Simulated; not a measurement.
# What PBE and PBE0 cost for B2Cl

B2Cl has 3 atoms, and is taken here with a charge of −1 and with spin multiplicity 1. A run at the PBE0-D4/def2-TZVPD level (120 basis functions) needed 1.4 s, on 4 threads of an Arm Neoverse V2. Every run below took under ten seconds.

Neighbour distances: B–Cl 1.69 Å, B–B 1.53 Å. Single points, run with an electronic-structure code. Settings: def2-TZVPD (120 functions). Hardware for each run: 4 threads of an Arm Neoverse V2.

| Method | Energy (hartree) | HOMO–LUMO gap (eV) | Wall time | Notes |
| --- | --- | --- | --- | --- |
| PBE-D4 | −509.51970 | – | 1.0 s | no search from other starts; started from an earlier run |
| r²SCAN-D4 | −509.71618 | – | 2.0 s | no search from other starts; started from an earlier run |
| PBE0-D4 | −509.56041 | 1.57 | 1.4 s |  |

No ratio to PBE-D4 is drawn for r²SCAN-D4 or PBE0-D4, because of different settings or a start from an earlier run. The highest filled level lies above zero in at least one run, where the extra charge is then held only by the finite basis.

The PBE0-D4 run was launched with `dft run in.yaml --threads 4 --pin off --events-out ev --progress --plain --max-ram 3916MiB`.

Each time is the wall time of a single run on a shared host, where other jobs can slow it. The times of the program are those of a development build of December 2026. Unless noted, its times include a search for a lower state from other starts. The results hold for the settings shown, and need not be converged.
